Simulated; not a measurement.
# GaAlO: results and run times by method

GaAlO has 3 atoms, and is taken here as neutral and with spin multiplicity 3, which need not be its ground state. A run at the CCSDT(Q)/cc-pVDZ level (59 basis functions) finished in 54 s, on one NVIDIA H100 GPU and 2 threads of an AMD EPYC 7R13 (Zen 3).

Neighbour distances: Ga–Al 2.69 Å, Ga–O 1.66 Å. Single points, run with an electronic-structure code. Settings: cc-pVDZ (59 functions); unrestricted.

| Method | Energy (hartree) | Correlation energy (hartree) | Wall time | Hardware | Notes |
| --- | --- | --- | --- | --- | --- |
| BLYP | −2242.46558 | – | 8.0 s | 1 thread, AMD EPYC 7R13 (Zen 3) |  |
| PBE | −2241.89208 | – | 8.0 s | 1 thread, AMD EPYC 7R13 (Zen 3) |  |
| r²SCAN | −2242.31089 | – | 26 s | 1 thread, AMD EPYC 7R13 (Zen 3) |  |
| HF | −2239.91588 | – | 12 s | 1 thread, AMD EPYC 7R13 (Zen 3) |  |
| B3LYP | −2242.45135 | – | 5.0 s | 1 thread, AMD EPYC 7R13 (Zen 3) |  |
| PBE0 | −2241.93537 | – | 5.5 s | 1 thread, AMD EPYC 7R13 (Zen 3) |  |
| ωB97M-V | −2242.23746 | – | 15 s | 1 thread, AMD EPYC 7R13 (Zen 3) |  |
| B2PLYP | −2241.79049 | – | 9.5 s | 1 thread, AMD EPYC 7R13 (Zen 3) | 20 frozen orbitals |
| RPA@PBE | −2240.33240 | −0.48156 | 13 s | 1 thread, AMD EPYC 7R13 (Zen 3) | 20 frozen orbitals |
| CCSD(T) | −2240.21774 | −0.31448 | 49 s | 1 thread, AMD EPYC 7R13 (Zen 3) | 20 frozen orbitals |
| CCSDT(Q) | −2240.22372 | −0.32046 | 54 s | 1 × NVIDIA H100 + 2 threads, AMD EPYC 7R13 (Zen 3) | 20 frozen orbitals |

No ratio to PBE is drawn for the higher levels, because of different hardware or searches for a lower state. Some correlated runs don't start from the lowest Hartree–Fock determinant. CCSDT(Q) lies 5.98 millihartree below CCSD(T). The T1 diagnostic reaches 0.061, so coupled cluster is less dependable here than usual.

The CCSDT(Q) run was launched with `dft run in.yaml --threads 2 --pin off --events-out ev --progress --plain --max-ram 24576MiB --backend cuda --devices 0, --max-vram 18GiB`.

Times are wall-clock times, each measured once on a host shared with other jobs, which makes it rough. Other jobs may have used the GPU too. The program was a development build of December 2026, and later builds may differ in speed. Unless noted, its times include a search for a lower state from other starts. Results belong to these settings; their convergence is not shown here.
